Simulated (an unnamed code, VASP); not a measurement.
# Timings for Tl2S: PBE and r²SCAN

The system is a periodic cell of composition Tl2S. A relaxation of the atoms at the r²SCAN level (27 atoms, 3×3×3 k mesh) took 6.2 min in the unnamed code, on 4 threads of an Arm Neoverse N1.

Starting cell: 27 atoms, space group R3, edges of 9.272 Å, angles of 81.9°, 28.71 Å³ per atom. Relaxations of the atoms, run with the unnamed code. Further output: populations and field gradients. Settings: a 3×3×3 k mesh; no spin polarisation. Hardware for each run: 4 threads of an Arm Neoverse N1.
- PBE (plane waves to 420 eV with PAW): 2.9 min; gap 0.97 eV
- r²SCAN (plane waves to 500 eV with PAW): 6.2 min; gap 1.21 eV

No cost ratio is given, since the runs differ in settings.

The cell is the same as at the start above. Single points with forces, stress and field gradients, computed with VASP 6.6.1. Settings: a 3×3×3 k mesh; no spin polarisation.
- PBE (plane waves to 400 eV with PAW (S, Tl_d)): gap 0.95 eV, pressure 2.2 GPa, largest force 0.106 eV/Å
- r²SCAN (plane waves to 440 eV with PAW (S, Tl_d)): gap 1.18 eV, pressure 1.3 GPa, largest force 0.097 eV/Å

The r²SCAN (unnamed code) run was launched with `dft run input.yaml --threads 4 --pin off --max-ram 8192MiB --backend cpu --events-out ev --progress --plain --runs-dir out`.

Each time is the wall time of a single run on a shared host, where other jobs can slow it. The unnamed code was a development build of December 2026, and later builds may differ in speed. Gaps are read on the k mesh, which can miss the band edges. Results belong to these settings; their convergence is not shown here.
